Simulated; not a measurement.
# Ga15N15O: results and run times by method

The system is a supercell of composition Ga15N15O with a charge of −1 per cell. A run at the HSE06 level (31 atoms, 1×1×1 shifted k mesh) finished in 40 s, on one NVIDIA H100 GPU and 2 threads of an AMD EPYC 7R13 (Zen 3), building on an earlier run. Every run below took under a minute.

Cell: 31 atoms, edges of 6.437, 6.437 and 10.487 Å, angles of 90°, 90° and 120°, 12.14 Å³ per atom. Single points with forces, computed with an electronic-structure code. Settings: a 1×1×1 shifted k mesh; spin-polarised; total moment held. Hardware for each run: one NVIDIA H100 GPU and 2 threads of an AMD EPYC 7R13 (Zen 3).

| Method | Basis | Gap (eV) | Largest force (eV/Å) | Net moment (μB) | Wall time | Notes |
| --- | --- | --- | --- | --- | --- | --- |
| PBE | PAW (an earlier set), 550 eV | 0.55 | 0.038 | 1.00 | 4.6 s |  |
| r²SCAN | PAW (an earlier set), 500 eV | 0.83 | 0.321 | 1.00 | 3.2 s |  |
| HSE06 | PAW (an earlier set), 420 eV | 1.75 | 0.373 | 1.00 | 40 s | started from an earlier run; also populations, field gradients and analysis of states |

No ratio to PBE is drawn for r²SCAN or HSE06, since the runs differ in settings. At one k point in this cell, the results of HSE06 may be off.

Times are wall-clock times, each measured once on a shared host, where other jobs can slow it. Other jobs may have used the GPU too. The program was a development build of December 2026, and later builds may differ in speed. With spin, its times can include a search for a lower state. Gaps lie between the cell's highest filled and lowest empty level on the k mesh. The 1×1×1 mesh is coarse, and a denser one would cost more. The results hold for the settings shown, and need not be converged.
